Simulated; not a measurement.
How long does CCSD(T) take for C5H8N2O?

C5H8N2O (SMILES N=CC1CCNC1=O) has 16 atoms, and is taken here as neutral and with spin multiplicity 1. A run at the CCSD(T)/def2-SVP level (152 basis functions) needed 63 s, on 2 threads of an Intel Xeon Platinum 8259CL (Cascade Lake). Every run below took under five minutes.

Neighbour distances include: C–O 1.21 Å, C–N 1.27 to 1.45 Å, C–C 1.51 to 1.55 Å, N–H 1.01 to 1.03 Å. Single points, run with an electronic-structure code. Each one ran with 2 threads of an Intel Xeon Platinum 8259CL (Cascade Lake).

Method   Basis                       Energy (hartree)  Correlation energy (hartree)  HOMO–LUMO gap (eV)  Dipole (D)  Wall time  Notes
PBE0     def2-SVPD (227 functions)   −379.39497        –                             6.75                2.32        16 s       also forces
MP2      def2-TZVPP (360 functions)  −379.35594        −1.44855                      –                   –           21 s       8 frozen orbitals
CCSD(T)  def2-SVP (152 functions)    −378.75531        −1.27801                      –                   –           63 s       8 frozen orbitals

No ratio to PBE0/def2-SVPD is drawn for MP2/def2-TZVPP or CCSD(T)/def2-SVP, since the runs differ in settings.

Another geometry was used too. Neighbour distances include: C–O 1.21 Å, C–N 1.26 to 1.44 Å, C–C 1.50 to 1.54 Å, N–H 1.01 to 1.02 Å. Single point, computed with an electronic-structure code. Settings: def2-SVP (152 functions); no search from other starts. r²SCAN-D4 took 3.6 s on 2 threads of an Intel Xeon Platinum 8259CL (Cascade Lake). Result: energy −379.58356 hartree, HOMO–LUMO gap 4.67 eV.

The CCSD(T)/def2-SVP run was launched with:
    dft run input.yaml --threads 2 --pin off --max-ram 5220MiB --events-out events.jsonl --progress --plain --runs-dir runs

Times are wall-clock times, each measured once on a shared host, where other jobs can slow it. The times of the program are those of a development build of December 2026. Unless noted, its times include a search for a lower state from other starts. The results hold for the settings shown, and need not be converged.
